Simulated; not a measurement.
# What PBE and r²SCAN cost for Mg3Y

The system is a crystal of composition Mg3Y. A relaxation of cell and atoms at the r²SCAN level (4 atoms, 10×10×10 k mesh) needed 63 s, on 1 thread of an Arm Neoverse V2. Every run below took under five minutes.

Starting cell: 4 atoms, space group Pm-3m, edges of 4.582 Å, angles of 90°, 24.06 Å³ per atom. Relaxations of cell and atoms, run with an electronic-structure code. Settings: a 10×10×10 k mesh; no spin polarisation.

| Method | Basis | Relaxed volume (Å³/atom) | Gap (eV) | Wall time | Hardware |
| --- | --- | --- | --- | --- | --- |
| PBE | PAW, 420 eV | 25.47 | none | 12 s | 1 thread, Intel Xeon 6975P-C (Granite Rapids) |
| r²SCAN | PAW, 500 eV | 25.41 | none | 63 s | 1 thread, Arm Neoverse V2 |

No cost ratio is given, since the runs differ in hardware and settings.

The r²SCAN run was launched with `dft run input.yaml --threads 1 --pin off --max-ram 3072MiB --backend cpu --events-out ev --progress --plain --runs-dir out`.

Each time is the wall time of a single run on a host shared with other jobs, which makes it rough. The program was a development build of December 2026, and later builds may differ in speed. The results hold for the settings shown, and need not be converged.
